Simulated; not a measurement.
# CH8InNSiTe: results and run times by method

CH8InNSiTe (SMILES [CH3][In]([NH2])[SiH2][TeH]) has 13 atoms, and is taken here as neutral and with spin multiplicity 1. A run at the CCSD(T)/def2-TZVPP level (316 basis functions) took 24 s, on one NVIDIA H100 GPU and 2 threads of an AMD EPYC 7R13 (Zen 3). Every run below took under a minute.

Neighbour distances include: Si–Te 2.51 Å, In–Si 2.57 Å, In–N 2.01 Å, In–C 2.15 Å. Single points, computed with an electronic-structure code. Settings: core potential. Each one ran with one NVIDIA H100 GPU and 2 threads of an AMD EPYC 7R13 (Zen 3).

| Method | Basis | Energy (hartree) | Correlation energy (hartree) | HOMO–LUMO gap (eV) | Dipole (D) | Wall time | Notes |
| --- | --- | --- | --- | --- | --- | --- | --- |
| BLYP-D4 | def2-TZVPP (316 functions) | −845.27615 | – | 3.20 | – | 9.0 s |  |
| revPBE-D4 | def2-TZVPP (316 functions) | −845.43834 | – | 3.35 | – | 6.5 s |  |
| B97M-V | def2-TZVPP (316 functions) | −845.31156 | – | 3.53 | – | 10 s |  |
| r²SCAN-D4 | def2-TZVPP (316 functions) | −845.50023 | – | 3.69 | 1.79 | 12 s | also forces |
| HSE06-D4 | def2-TZVPP (316 functions) | −845.17228 | – | 4.23 | – | 8.0 s |  |
| PBE0-D4 | def2-TZVPP (316 functions) | −845.18829 | – | 4.98 | – | 10 s |  |
| ωB97X-V | def2-TZVPP (316 functions) | −845.29343 | – | 8.90 | – | 15 s |  |
| B2PLYP | def2-TZVPP (316 functions) | −844.80494 | – | – | – | 8.5 s | 15 frozen orbitals |
| MP2 | def2-QZVPP (588 functions) | −843.88160 | −1.67068 | – | – | 13 s | 15 frozen orbitals |
| RPA@PBE | def2-TZVPP (316 functions) | −844.03672 | −1.91565 | – | – | 15 s | 15 frozen orbitals |
| CCSD(T) | def2-TZVPP (316 functions) | −843.53446 | −1.34031 | – | – | 24 s | 15 frozen orbitals |

No ratio to BLYP-D4/def2-TZVPP is drawn for the higher levels, because of different settings or a GPU on a shared host.

The CCSD(T)/def2-TZVPP run was launched with `dft run in.yaml --threads 2 --pin off --events-out ev --progress --plain --max-ram 32768MiB --backend cuda --devices 0, --max-vram 18GiB`.

Each time is the wall time of a single run on a shared host, where other jobs can slow it. Other jobs may have used the GPU too. The program was a development build of December 2026, and later builds may differ in speed. Unless noted, its times include a search for a lower state from other starts. Results belong to these settings; their convergence is not shown here.
